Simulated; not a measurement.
# C2H3FOSi at 2 levels of theory: results, times and hardware

C2H3FOSi has 8 atoms, and is taken here with a charge of +1 and with spin multiplicity 2. A run at the HSE06/def2-TZVPD level (224 basis functions) needed 4.8 min, on 2 threads of an Arm Neoverse V1. Every run below took under five minutes.

Neighbour distances include: Si–F 1.59 Å, Si–O 1.62 Å, Si–C 1.82 Å, C–C 1.21 Å. Single points, computed with an electronic-structure code. Hardware for each run: 2 threads of an Arm Neoverse V1.

| Method | Basis | Energy (hartree) | Wall time | Notes |
| --- | --- | --- | --- | --- |
| HSE06 | def2-TZVPD (224 functions) | −541.93392 | 4.8 min | restricted open-shell |
| revPBE0-D4 | aug-cc-pVDZ (146 functions) | −542.07298 | 25 s | unrestricted; also forces |

No cost ratio is given, since the runs differ in settings.

The HSE06/def2-TZVPD run was launched with `dft run in.yaml --threads 2 --pin off --events-out ev --progress --plain --max-ram 4352MiB`.

Times are wall-clock times, each measured once on a shared host, where other jobs can slow it. The times of the program are those of a development build of December 2026. Unless noted, its times include a search for a lower state from other starts. Results belong to these settings; their convergence is not shown here.
